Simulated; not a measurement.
# C2H4Si at 2 levels of theory: results, times and hardware

C2H4Si has 7 atoms, and is taken here as neutral and with spin multiplicity 1. A geometry optimisation at the PBE0-D4/def2-TZVP level (123 basis functions) took 39 s, on 2 threads of an Intel Xeon Platinum 8223CL. Every run below took under a minute.

Neighbour distances at the start: Si–C 1.68 Å, C–C 1.45 Å, Si–H 1.51 Å, C–H 1.11 to 1.12 Å. Geometry optimisation, computed with an electronic-structure code. Settings: def2-TZVP (123 functions). PBE0-D4 took 39 s on 2 threads of an Intel Xeon Platinum 8223CL. Result: energy −367.83814 hartree, dipole 0.58 D.

Neighbour distances at the start: Si–C 1.63 Å, C–C 1.87 Å, Si–H 1.42 Å, C–H 1.09 Å. Geometry optimisation, computed with an electronic-structure code. Settings: def2-SVP (66 functions). PBE-D4 took 8.5 s on 2 threads of an Intel Xeon Platinum 8223CL. Result: energy −367.57428 hartree, dipole 1.34 D.

The PBE0-D4/def2-TZVP run was launched with `dft run in.yaml --threads 2 --pin off --events-out ev --progress --plain --max-ram 4352MiB`.

Each time is the wall time of a single run on a shared host, where other jobs can slow it. The times of the program are those of a development build of December 2026. Unless noted, its times include a search for a lower state from other starts. Results belong to these settings; their convergence is not shown here.
